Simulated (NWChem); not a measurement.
# C2H3BFP: results and run times by method

C2H3BFP (SMILES C#CB(F)P) has 8 atoms, and is taken here as neutral and with spin multiplicity 1. A run at the PBE0/def2-SVP level (89 basis functions) finished in 33 s in NWChem, on 1 thread of an Intel Xeon Platinum 8488C (Sapphire Rapids).

Neighbour distances include: B–P 1.91 Å, B–F 1.32 Å, C–C 1.21 Å, B–C 1.51 Å. Single points with forces, run with NWChem 7.3.0. Each run used 1 thread of an Intel Xeon Platinum 8488C (Sapphire Rapids).
- HF (def2-SVP, 89 functions): 15 s; energy −542.08105 hartree, HOMO–LUMO gap 12.07 eV, dipole 2.00 D
- M06-2X (6-31G*, 80 functions): 50 s; energy −543.91911 hartree, HOMO–LUMO gap 7.93 eV, dipole 1.76 D
- PBE0 (def2-SVP, 89 functions): 33 s; energy −543.43513 hartree, HOMO–LUMO gap 5.80 eV, dipole 1.74 D

No ratio to HF/def2-SVP is drawn for M06-2X/6-31G* or PBE0/def2-SVP, since the runs differ in settings.

The PBE0/def2-SVP run was launched with `nwchem c2h3bfp.nw > c2h3bfp.out`.

Each time is the wall time of a single run on a host shared with other jobs, which makes it rough. The results hold for the settings shown, and need not be converged.
